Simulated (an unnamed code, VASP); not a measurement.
# InSi23HO48: results and run times by method

The system is a supercell of composition InSi23HO48 with a charge of +1 per cell. A run at the r²SCAN level (73 atoms, 1×1×1 k mesh) needed 28 s in the unnamed code, on 8 threads of an Arm Neoverse V2.

Cell: 73 atoms, edges of 10.042, 10.042 and 11.019 Å, angles of 90°, 90° and 120°, 13.18 Å³ per atom. Single points with forces, run with the unnamed code. Settings: spin-polarised; total moment held. Each one ran with 8 threads of an Arm Neoverse V2.
- PBE (plane waves to 420 eV with PAW (an earlier set); 2×2×2 shifted mesh; started from an earlier run; also populations, field gradients and analysis of states): 2.0 min; no gap, largest force 0.255 eV/Å, net moment 1.00 μB
- r²SCAN (plane waves to 500 eV with PAW (an earlier set); 1×1×1 mesh): 28 s; gap 0.03 eV, largest force 0.399 eV/Å, net moment 1.00 μB

No ratio is drawn from the two times, since the runs differ in settings.

The cell is the same as above. Single point with forces, stress and populations, run with VASP 6.6.1. Settings: plane waves to 580 eV with PAW (H, In_d, O, Si); a 1×1×1 k mesh; spin-polarised; total moment held. r²SCAN result: largest force 0.373 eV/Å, net moment 1.00 μB.

The r²SCAN (unnamed code) run was launched with `dft run input.yaml --threads 8 --pin off --max-ram 19783MiB --backend cpu --events-out ev --progress --plain --runs-dir out`.

Each time is the wall time of a single run on a shared host, where other jobs can slow it. The times of the unnamed code are those of a development build of December 2026. With spin, its times can include a search for a lower state. Gaps lie between the cell's highest filled and lowest empty level on the k mesh. The 1×1×1 mesh is coarse, and a denser one would cost more. Results belong to these settings; their convergence is not shown here.
